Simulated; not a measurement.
# What PBE and HSE06 cost for TaMo17S36

The system is a supercell of composition TaMo17S36 with a charge of −1 per cell. A run at the HSE06 level (54 atoms, 1×1×1 shifted k mesh) took 21 s, on one NVIDIA H100 GPU and 2 threads of an AMD EPYC 7R13 (Zen 3), building on an earlier run. Every run below took under a minute.

Cell: 54 atoms, edges of 9.367, 9.367 and 12.083 Å, angles of 90°, 90° and 120°, 17.00 Å³ per atom. Single points with forces, run with an electronic-structure code. Settings: a 1×1×1 shifted k mesh; no spin polarisation. Each run used one NVIDIA H100 GPU and 2 threads of an AMD EPYC 7R13 (Zen 3).

| Method | Basis | Gap (eV) | Largest force (eV/Å) | Wall time | Notes |
| --- | --- | --- | --- | --- | --- |
| PBE | PAW (an earlier set), 550 eV | 1.45 | 0.034 | 4.6 s |  |
| r²SCAN | PAW (an earlier set), 500 eV | 1.57 | 0.237 | 6.7 s |  |
| HSE06 | PAW (an earlier set), 420 eV | – | 0.574 | 21 s | started from an earlier run; also populations and analysis of states |

No ratio to PBE is drawn for r²SCAN or HSE06, since the runs differ in settings. At one k point in this cell, the results of HSE06 may be off.

Times are wall-clock times, each measured once on a host shared with other jobs, which makes it rough. Other jobs may have used the GPU too. The times of the program are those of a development build of December 2026. Gaps lie between the cell's highest filled and lowest empty level on the k mesh. The 1×1×1 mesh is coarse, and a denser one would cost more. The results hold for the settings shown, and need not be converged.
